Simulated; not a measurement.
# GaPH6O3: results and run times by method

GaPH6O3 has 11 atoms, and is taken here as neutral and with spin multiplicity 1. A run at the r²SCAN-D4/def2-SVP level (122 basis functions) took 2.4 s, on 2 threads of an Arm Neoverse V2.

Neighbour distances include: Ga–P 2.82 Å, Ga–O 2.01 Å, P–O 1.48 to 1.57 Å, Ga–H 1.54 to 1.60 Å. Single points, computed with an electronic-structure code. Each one ran with 2 threads of an Arm Neoverse V2.

| Method | Basis | Energy (hartree) | HOMO–LUMO gap (eV) | Wall time | Notes |
| --- | --- | --- | --- | --- | --- |
| r²SCAN-D4 | def2-SVP (122 functions) | −2494.86284 | 6.64 | 2.4 s | no search from other starts |
| HF | STO-3G (48 functions) | −2462.70241 | – | 0.26 s |  |

No cost ratio is given, since the runs differ in settings.

The r²SCAN-D4/def2-SVP run was launched with `dft run input.yaml --threads 2 --pin off --max-ram 5220MiB --events-out events.jsonl --progress --plain --runs-dir runs`.

Times are wall-clock times, each measured once on a host shared with other jobs, which makes it rough. The times of the program are those of a development build of December 2026. Unless noted, its times include a search for a lower state from other starts. The results hold for the settings shown, and need not be converged.
